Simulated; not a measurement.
# Timings for SiSbH2F: r²SCAN, CCSD(T) and more

SiSbH2F (SMILES F[SiH]=[SbH]) has 5 atoms, and is taken here as neutral and with spin multiplicity 1. A run at the CCSD(T)/def2-TZVPP level (151 basis functions) needed 47 s, on 1 thread of an Intel Xeon Platinum 8259CL (Cascade Lake). Every run below took under a minute.

Neighbour distances: Si–Sb 2.37 Å, Si–F 1.62 Å, Sb–H 1.73 Å, Si–H 1.49 Å. Single points, run with an electronic-structure code. Settings: core potential. Each run used 1 thread of an Intel Xeon Platinum 8259CL (Cascade Lake).
- PBE0 (def2-TZVPD, 157 functions; also forces): 6.3 s; energy −630.66578 hartree, HOMO–LUMO gap 4.15 eV, dipole 0.83 D
- CCSD(T) (def2-TZVPP, 151 functions; 10 frozen orbitals): 47 s; energy −629.62314 hartree, correlation energy −0.74563 hartree

No ratio is drawn from the two times, since the runs differ in settings.

Another geometry was used too. Neighbour distances: Si–Sb 2.40 Å, Si–F 1.62 Å, Sb–H 1.70 Å, Si–H 1.45 Å. Single point, run with an electronic-structure code. Settings: def2-SVP (68 functions); no search from other starts; core potential. r²SCAN-D4 took 1.6 s on 1 thread of an Intel Xeon Platinum 8259CL (Cascade Lake). Result: energy −630.65510 hartree, HOMO–LUMO gap 2.85 eV.

The CCSD(T)/def2-TZVPP run was launched with `dft run input.yaml --threads 1 --pin off --max-ram 2610MiB --events-out events.jsonl --progress --plain --runs-dir runs`.

Each time is the wall time of a single run on a shared host, where other jobs can slow it. The program was a development build of December 2026, and later builds may differ in speed. Unless noted, its times include a search for a lower state from other starts. The results hold for the settings shown, and need not be converged.
